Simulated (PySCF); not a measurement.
# Timings for C4H15FO5Si4: OPBE and B97-2

C4H15FO5Si4 (SMILES CO[SiH]1O[SiH2]O[Si](C)(C)O[Si](C)(F)O1) has 29 atoms, and is taken here as neutral and with spin multiplicity 1. An NMR calculation at the B97-2/6-31G* level (242 basis functions) needed 1.9 min in PySCF, on 1 thread of an Arm Neoverse V1. Every run below took under five minutes.

Neighbour distances include: Si–F 1.61 Å, Si–O 1.61 to 1.64 Å, Si–C 1.88 to 1.90 Å, C–O 1.40 Å. NMR calculation, run with PySCF 2.14.0 (with in-house routines). Settings: 6-31G* (242 functions); density fitting. B97-2 took 1.9 min on 1 thread of an Arm Neoverse V1. Result: mean C shielding 183.0 ppm, mean H shielding 30.63 ppm, HOMO–LUMO gap 9.10 eV.

Another geometry was used too. Neighbour distances include: Si–F 1.59 Å, Si–O 1.60 to 1.66 Å, Si–C 1.91 to 1.92 Å, C–O 1.40 Å. NMR calculation, run with PySCF 2.14.0 (with in-house routines). Settings: 6-31G* (242 functions); density fitting. OPBE took 2.1 min on 1 thread of an Arm Neoverse V1. Result: mean C shielding 179.1 ppm, mean H shielding 30.22 ppm, HOMO–LUMO gap 7.01 eV.

Each time is the wall time of a single run on a shared host, where other jobs can slow it. The results hold for the settings shown, and need not be converged.
